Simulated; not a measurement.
# What PBE and CCSD(T) cost for NaB2H3S

NaB2H3S has 7 atoms, and is taken here as neutral and with spin multiplicity 1. A run at the CCSD(T)/def2-TZVPP level (178 basis functions) needed 48 s, on 2 threads of an Arm Neoverse V2. Every run below took under a minute.

Neighbour distances include: B–S 1.76 Å, Na–B 2.50 to 2.59 Å, B–B 1.47 Å, S–H 1.37 Å. Single points, run with an electronic-structure code. Settings: def2-TZVPP (178 functions). Each one ran with 2 threads of an Arm Neoverse V2.
- PBE-D4: 2.1 s; energy −611.53599 hartree
- r²SCAN-D4: 4.3 s; energy −611.80651 hartree
- B3LYP-D4: 3.1 s; energy −611.94750 hartree
- PBE0-D4: 2.6 s; energy −611.58567 hartree, HOMO–LUMO gap 2.99 eV
- ωB97M-V: 11 s; energy −611.81880 hartree
- CCSD(T) (8 frozen orbitals): 48 s; energy −611.02580 hartree, correlation energy −0.65556 hartree

With matching settings and hardware, r²SCAN-D4 took about 2.0 times as long as PBE-D4, ωB97M-V about 4.9 times and CCSD(T) about 22 times.

The CCSD(T) run was launched with `dft run in.yaml --threads 2 --pin off --events-out ev --progress --plain --max-ram 4352MiB`.

Times are wall-clock times, each measured once on a host shared with other jobs, which makes it rough. The program was a development build of December 2026, and later builds may differ in speed. Unless noted, its times include a search for a lower state from other starts. Results belong to these settings; their convergence is not shown here.
